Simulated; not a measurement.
# The cost of calculations on LiIn32O48

The system is a supercell of composition LiIn32O48. A run at the HSE06 level (81 atoms, 1×1×1 k mesh) finished in 4.6 min, on 8 threads of an Arm Neoverse V2, building on an earlier run. Every run below took under five minutes.

Cell: 81 atoms, edges of 10.289 Å, angles of 90°, 13.45 Å³ per atom. Single points with forces, computed with an electronic-structure code. Settings: spin-polarised; total moment held. Hardware for each run: 8 threads of an Arm Neoverse V2.

| Method | Basis | k mesh | Gap (eV) | Largest force (eV/Å) | Net moment (μB) | Wall time | Notes |
| --- | --- | --- | --- | --- | --- | --- | --- |
| PBE | PAW (an earlier set), 420 eV | 2×2×2 shifted | 0.02 | 0.049 | 1.00 | 3.2 min | started from an earlier run; also populations, field gradients and analysis of states |
| r²SCAN | PAW (an earlier set), 500 eV | 1×1×1 | 0.04 | 0.088 | 1.00 | 35 s |  |
| HSE06 | PAW (an earlier set), 420 eV | 1×1×1 | 0.25 | 0.152 | 1.00 | 4.6 min | started from an earlier run; also populations, field gradients and analysis of states |

No ratio to PBE is drawn for r²SCAN or HSE06, since the runs differ in settings. At one k point in this cell, the results of HSE06 may be off.

The HSE06 run was launched with `dft run input.yaml --threads 8 --pin off --max-ram 19783MiB --backend cpu --events-out ev --progress --plain --runs-dir out`.

Times are wall-clock times, each measured once on a host shared with other jobs, which makes it rough. The times of the program are those of a development build of December 2026. With spin, its times can include a search for a lower state. Gaps lie between the cell's highest filled and lowest empty level on the k mesh. Results belong to these settings; their convergence is not shown here.
